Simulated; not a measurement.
# What PBE and B2PLYP cost for C12H8S2Se3

C12H8S2Se3 has 25 atoms, and is taken here with a charge of +1 and with spin multiplicity 2. A run at the B2PLYP/def2-TZVP level (638 basis functions) needed 12 s, on one NVIDIA H100 GPU and 2 threads of an AMD EPYC 7R13 (Zen 3), building on an earlier run. Every run below took under a minute.

Neighbour distances include: C–Se 1.89 to 1.91 Å, C–S 1.76 Å, C–C 1.39 to 1.44 Å, S–H 1.36 Å. Single points, run with an electronic-structure code. Settings: def2-TZVP (638 functions); unrestricted; no search from other starts; density fitting. Hardware for each run: one NVIDIA H100 GPU and 2 threads of an AMD EPYC 7R13 (Zen 3).
- PBE-D4 (started from an earlier run): 9.0 s; energy −8461.11752 hartree
- PBE0-D4: 16 s; energy −8461.41194 hartree
- B2PLYP (49 frozen orbitals; started from an earlier run): 12 s; energy −8461.25295 hartree

No ratio to PBE-D4 is drawn for PBE0-D4 or B2PLYP, because of different settings or a start from an earlier run.

The B2PLYP run was launched with `dft run in.yaml --threads 2 --pin off --events-out ev --progress --plain --max-ram 32768MiB --backend cuda --devices 0, --max-vram 18GiB`.

Each time is the wall time of a single run on a shared host, where other jobs can slow it. Other jobs may have used the GPU too. The times of the program are those of a development build of December 2026. Results belong to these settings; their convergence is not shown here.
